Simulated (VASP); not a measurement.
# What PBEsol and r²SCAN cost for Zr3Mo4Se4S10

The system is an interface cell of composition Zr3Mo4Se4S10. A run at the r²SCAN+rVV10 level (21 atoms, 6×6×1 k mesh) took 3.7 h in VASP, with 1 MPI rank on an AMD EPYC (Zen 5).

Cell: 21 atoms, edges of 6.296, 6.296 and 24.300 Å, angles of 90°, 90° and 120°. Single point with forces, stress and fields on a grid, computed with VASP 6.6.1. Settings: plane waves to 400 eV with PAW (Mo_sv, S, Se, Zr_sv); a 6×6×1 k mesh; no spin polarisation. PBEsol-D3(BJ) took 36 min with 1 MPI rank on an AMD EPYC (Zen 5). Result: gap 0.18 eV, largest force 0.048 eV/Å.

Another structure of this composition: 21 atoms, edges of 6.422, 6.422 and 24.300 Å, angles of 90°, 90° and 120°. Single point with forces, stress and fields on a grid, run with VASP 6.6.1. Settings: plane waves to 440 eV with PAW (Mo_sv, S, Se, Zr_sv); a 6×6×1 k mesh; no spin polarisation. r²SCAN+rVV10 took 3.7 h with 1 MPI rank on an AMD EPYC (Zen 5). Result: gap 0.35 eV, largest force 0.074 eV/Å.

The time of r²SCAN+rVV10 includes a first step with PBE, which took 62 min.

Each step of the r²SCAN+rVV10 run was launched with `mpirun -np 1 vasp_std > vasp.out`.

Times are wall-clock times, each measured once on a host shared with other jobs, which makes it rough. Gaps lie between the cell's highest filled and lowest empty level on the k mesh. Results belong to these settings; their convergence is not shown here.
